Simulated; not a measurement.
# Timings for C2H5OSi: BLYP, CCSD(T) and more

C2H5OSi (SMILES C=C[SiH]O) has 9 atoms, and is taken here as neutral and with spin multiplicity 2. A run at the CCSD(T)/def2-TZVPP level (205 basis functions) took 2.7 min, on 4 threads of an Arm Neoverse V2. Every run below took under five minutes.

Neighbour distances include: Si–O 1.65 Å, Si–C 1.84 Å, C–C 1.34 Å, Si–H 1.49 Å. Single points, run with an electronic-structure code. Settings: unrestricted. Hardware for each run: 4 threads of an Arm Neoverse V2.

| Method | Basis | Energy (hartree) | Correlation energy (hartree) | Dipole (D) | Wall time | Notes |
| --- | --- | --- | --- | --- | --- | --- |
| BLYP-D4 | def2-TZVPP (205 functions) | −443.94692 | – | – | 2.1 s |  |
| revPBE-D4 | def2-TZVPP (205 functions) | −443.89572 | – | – | 2.2 s |  |
| B97M-V | def2-TZVPP (205 functions) | −443.88617 | – | – | 9.5 s |  |
| r²SCAN-D4 | def2-TZVPP (205 functions) | −443.87450 | – | 1.53 | 5.5 s | also forces |
| HSE06-D4 | def2-TZVPP (205 functions) | −443.67155 | – | – | 3.5 s |  |
| PBE0-D4 | def2-TZVPP (205 functions) | −443.68656 | – | – | 3.2 s |  |
| r²SCAN0-D4 | def2-TZVPP (205 functions) | −443.85063 | – | – | 6.0 s |  |
| PBE-QIDH | def2-TZVPP (205 functions) | −443.57077 | – | – | 6.0 s | 8 frozen orbitals |
| MP2 | def2-QZVPP (391 functions) | −443.22786 | −0.70451 | – | 21 s | 8 frozen orbitals |
| RPA@PBE | def2-TZVPP (205 functions) | −443.56355 | −1.10896 | – | 4.9 s | 8 frozen orbitals |
| CCSD(T) | def2-TZVPP (205 functions) | −443.23138 | −0.72463 | – | 2.7 min | 8 frozen orbitals |

No ratio to BLYP-D4/def2-TZVPP is drawn for the higher levels, because of different settings or searches for a lower state.

The CCSD(T)/def2-TZVPP run was launched with `dft run in.yaml --threads 4 --pin off --events-out ev --progress --plain --max-ram 10444MiB`.

Each time is the wall time of a single run on a host shared with other jobs, which makes it rough. The times of the program are those of a development build of December 2026. Unless noted, its times include a search for a lower state from other starts. Results belong to these settings; their convergence is not shown here.
